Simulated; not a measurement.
Ta3NbSi2: results and run times by method

The system is a crystal of composition Ta3NbSi2. A relaxation of cell and atoms at the r²SCAN level (12 atoms, 8×6×6 k mesh) took 6.5 min, on 2 threads of an Arm Neoverse V2. Every run below took under ten minutes.

Starting cell: 12 atoms, space group Pma2, edges of 5.065, 6.173 and 6.173 Å, angles of 90°, 16.08 Å³ per atom. Relaxation of cell and atoms, computed with an electronic-structure code. Settings: plane waves to 500 eV with PAW; an 8×6×6 k mesh; no spin polarisation. r²SCAN took 6.5 min on 2 threads of an Arm Neoverse V2. Result: relaxed volume 16.08 Å³/atom, no gap.

Starting cell: 12 atoms, space group Pma2, edges of 5.097, 6.192 and 6.192 Å, angles of 90°, 16.29 Å³ per atom. Relaxation of cell and atoms, run with an electronic-structure code. Settings: plane waves to 420 eV with PAW; an 8×6×6 k mesh; no spin polarisation. PBE took 4.5 min on 2 threads of an Arm Neoverse V1. Result: relaxed volume 16.29 Å³/atom, no gap.

The r²SCAN run was launched with:
    dft run input.yaml --threads 2 --pin off --max-ram 5120MiB --backend cpu --events-out ev --progress --plain --runs-dir out

Each time is the wall time of a single run on a host shared with other jobs, which makes it rough. The program was a development build of December 2026, and later builds may differ in speed. Results belong to these settings; their convergence is not shown here.
